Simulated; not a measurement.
# C3H6BN: results and run times by method

C3H6BN (SMILES BC1C=C1N) has 11 atoms, and is taken here as neutral and with spin multiplicity 1. A geometry optimisation at the PBE0/def2-SVP level (100 basis functions) finished in 37 s, on 2 threads of an Arm Neoverse V2. Every run below took under a minute.

Neighbour distances at the start include: C–N 1.40 Å, C–C 1.41 to 1.50 Å, B–C 1.61 Å, N–H 1.01 to 1.06 Å. Geometry optimisations, computed with an electronic-structure code. Settings: def2-SVP (100 functions).
- PBE-D4: 16 s on 2 threads of an Intel Xeon 6975P-C (Granite Rapids); energy −197.04177 hartree, dipole 6.87 D
- PBE0: 37 s on 2 threads of an Arm Neoverse V2; energy −197.05872 hartree, dipole 6.86 D

No ratio is drawn from the two times, since the runs differ in hardware and settings.

The PBE0 run was launched with `dft run input.yaml --threads 2 --pin off --max-ram 3072MiB --backend cpu --events-out ev --progress --plain --runs-dir out`.

Times are wall-clock times, each measured once on a host shared with other jobs, which makes it rough. The times of the program are those of a development build of December 2026. Unless noted, its times include a search for a lower state from other starts. Results belong to these settings; their convergence is not shown here.
